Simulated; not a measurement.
# Timings for Si2NH8S: HF and r²SCAN

Si2NH8S has 12 atoms, and is taken here with a charge of +1 and with spin multiplicity 1. A run at the r²SCAN-D4/def2-SVP level (108 basis functions) finished in 1.5 s, on 2 threads of an Arm Neoverse V2. Every run below took under ten seconds.

Neighbour distances include: Si–S 2.13 Å, Si–N 1.67 to 1.83 Å, S–H 1.32 Å, Si–H 1.45 Å. No bond of normal length joins Si2NH6S, H and H, which come within 0.78 Å. Single points, run with an electronic-structure code. Hardware for each run: 2 threads of an Arm Neoverse V2.

| Method | Basis | Energy (hartree) | Wall time | Notes |
| --- | --- | --- | --- | --- |
| r²SCAN-D4 | def2-SVP (108 functions) | −1036.01554 | 1.5 s | no search from other starts |
| HF | STO-3G (40 functions) | −1022.60502 | 0.14 s |  |

No ratio is drawn from the two times, since the runs differ in settings.

The r²SCAN-D4/def2-SVP run was launched with `dft run input.yaml --threads 2 --pin off --max-ram 4350MiB --events-out events.jsonl --progress --plain --runs-dir runs`.

Each time is the wall time of a single run on a host shared with other jobs, which makes it rough. The times of the program are those of a development build of December 2026. Unless noted, its times include a search for a lower state from other starts. The results hold for the settings shown, and need not be converged.
